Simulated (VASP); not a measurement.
# Ag: results and run times by method

The system is a slab of composition Ag. A run at the r²SCAN level (1 atom, 6×13×1 k mesh) finished in 3.3 min in VASP, with 1 MPI rank on an AMD EPYC (Zen 5).

Cell: 1 atom, edges of 6.928, 2.828 and 16.000 Å, angles of 90°. Single points, run with VASP 6.6.1. Settings: a 6×13×1 k mesh; no spin polarisation.

| Method | Basis | Gap (eV) | Wall time | Hardware | Notes |
| --- | --- | --- | --- | --- | --- |
| LDA | PAW (Ag), 400 eV | none | 35 s | 1 MPI rank, Intel Xeon Platinum 8481C (Sapphire Rapids) |  |
| r²SCAN | PAW (Ag), 440 eV | none | 3.3 min | 1 MPI rank, AMD EPYC (Zen 5) | also fields on a grid |

No cost ratio is given, since the runs differ in hardware and settings. The time of r²SCAN includes a first step with PBE, which took 37 s.

Each step of the r²SCAN run was launched with `mpirun -np 1 vasp_std > vasp.out`.

Times are wall-clock times, each measured once on a host shared with other jobs, which makes it rough. Results belong to these settings; their convergence is not shown here.
